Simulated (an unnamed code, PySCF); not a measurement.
# C2H7B: results and run times by method

C2H7B (SMILES BCC) has 10 atoms, and is taken here as neutral and with spin multiplicity 1.

Neighbour distances: C–C 1.52 Å, B–C 1.55 Å, C–H 1.09 to 1.10 Å, B–H 1.20 Å. Single points, run with the unnamed code. Settings: cc-pVDZ (77 functions). Each run used 1 thread of an Arm Neoverse V1.

| Method | Energy (hartree) | Correlation energy (hartree) | HOMO–LUMO gap (eV) | Wall time | Notes |
| --- | --- | --- | --- | --- | --- |
| BLYP | −105.16493 | – | 5.19 | 4.5 s |  |
| PBE | −105.07426 | – | 5.13 | 4.5 s |  |
| r²SCAN | −105.17342 | – | 5.86 | 8.1 s |  |
| HF | −104.48084 | – | 14.73 | 1.7 s |  |
| B3LYP | −105.25698 | – | 7.14 | 4.8 s |  |
| PBE0 | −105.10798 | – | 7.58 | 4.8 s |  |
| ωB97M-V | −105.16731 | – | 11.95 | 42 s |  |
| B2PLYP | −105.11141 | – | – | 6.9 s | 3 frozen orbitals |
| MP2 | −104.85760 | −0.37676 | – | 1.8 s | 3 frozen orbitals |
| RPA@PBE | −105.13120 | −0.66985 | – | 8.1 s | 3 frozen orbitals |
| CCSD(T) | −104.91831 | −0.43747 | – | 9.6 s | 3 frozen orbitals |

On like hardware and at like settings, ωB97M-V took about 9.3 times as long as PBE, B2PLYP about 1.5 times and RPA@PBE about 1.8 times. No ratio to PBE is drawn for MP2 or CCSD(T), since the runs differ in settings. MP2 gives 86 % of the correlation energy of CCSD(T).

Another geometry was used too. Neighbour distances: C–C 1.52 Å, B–C 1.56 Å, C–H 1.10 to 1.11 Å, B–H 1.21 Å. NMR calculations, run with PySCF 2.14.0 (with in-house routines). Settings: pcSseg-2 (206 functions); density fitting. Each run used 1 thread of an Arm Neoverse V1.

| Method | Mean C shielding (ppm) | Mean H shielding (ppm) | HOMO–LUMO gap (eV) |
| --- | --- | --- | --- |
| PBE | 155.6 | 27.82 | 5.09 |
| B3LYP | 156.7 | 28.20 | 7.05 |

The CCSD(T)/cc-pVDZ run was launched with `dft run run.yaml --threads 1 --pin off --max-ram 2610MiB --events-out events.jsonl --progress --plain --runs-dir runs`.

Times are wall-clock times, each measured once on a shared host, where other jobs can slow it. The times of the unnamed code are those of a development build of December 2026. Unless noted, its times include a search for a lower state from other starts. The results hold for the settings shown, and need not be converged.
